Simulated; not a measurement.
What r²SCAN and CCSD(T) cost for C5H8GeSi

C5H8GeSi (SMILES C#[C][GeH2][C]#C[SiH2]C) has 15 atoms, and is taken here as neutral and with spin multiplicity 1. A run at the CCSD(T)/def2-SVP level (160 basis functions) needed 54 s, on 4 threads of an Arm Neoverse V1. Every run below took under a minute.

Neighbour distances include: Ge–C 1.90 Å, Si–C 1.84 to 1.87 Å, C–C 1.22 to 1.23 Å, Ge–H 1.53 Å. Single points, computed with an electronic-structure code. Hardware for each run: 4 threads of an Arm Neoverse V1.

Method   Basis                       Energy (hartree)  Correlation energy (hartree)  HOMO–LUMO gap (eV)  Dipole (D)  Wall time  Notes
PBE0     def2-SVPD (226 functions)   −2560.60776       –                             7.33                0.93        7.5 s      also forces
MP2      def2-TZVPP (357 functions)  −2559.44166       −1.15314                      –                   –           13 s       19 frozen orbitals
CCSD(T)  def2-SVP (160 functions)    −2558.76293       −1.06113                      –                   –           54 s       19 frozen orbitals

No ratio to PBE0/def2-SVPD is drawn for MP2/def2-TZVPP or CCSD(T)/def2-SVP, since the runs differ in settings.

Another geometry was used too. Neighbour distances include: Ge–C 1.90 Å, Si–C 1.85 to 1.90 Å, C–C 1.20 to 1.21 Å, Ge–H 1.50 Å. Single point, run with an electronic-structure code. Settings: def2-SVP (160 functions); no search from other starts. r²SCAN-D4 took 2.3 s on 4 threads of an Arm Neoverse V1. Result: energy −2561.07010 hartree.

The CCSD(T)/def2-SVP run was launched with:
    dft run input.yaml --threads 4 --pin off --max-ram 7830MiB --events-out events.jsonl --progress --plain --runs-dir runs

Each time is the wall time of a single run on a host shared with other jobs, which makes it rough. The times of the program are those of a development build of December 2026. Unless noted, its times include a search for a lower state from other starts. Results belong to these settings; their convergence is not shown here.
